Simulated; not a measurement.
# The cost of calculations on MgAlBH3OF

MgAlBH3OF (SMILES B[O][Mg][AlH][F]) has 8 atoms, and is taken here as neutral and with spin multiplicity 1. A run at the r²SCAN-D4/def2-SVP level (93 basis functions) needed 2.7 s, on 1 thread of an Arm Neoverse V2. Every run below took under ten seconds.

Neighbour distances include: Mg–Al 2.50 Å, Al–F 1.65 Å, Mg–O 1.73 Å, B–O 1.32 Å. Single points, run with an electronic-structure code. Each run used 1 thread of an Arm Neoverse V2.
- r²SCAN-D4 (def2-SVP, 93 functions; no search from other starts): 2.7 s; energy −643.90041 hartree
- HF (STO-3G, 36 functions): 0.18 s; energy −634.24325 hartree

No ratio is drawn from the two times, since the runs differ in settings.

The r²SCAN-D4/def2-SVP run was launched with `dft run input.yaml --threads 1 --pin off --max-ram 2610MiB --events-out events.jsonl --progress --plain --runs-dir runs`.

Times are wall-clock times, each measured once on a shared host, where other jobs can slow it. The times of the program are those of a development build of December 2026. Unless noted, its times include a search for a lower state from other starts. Results belong to these settings; their convergence is not shown here.
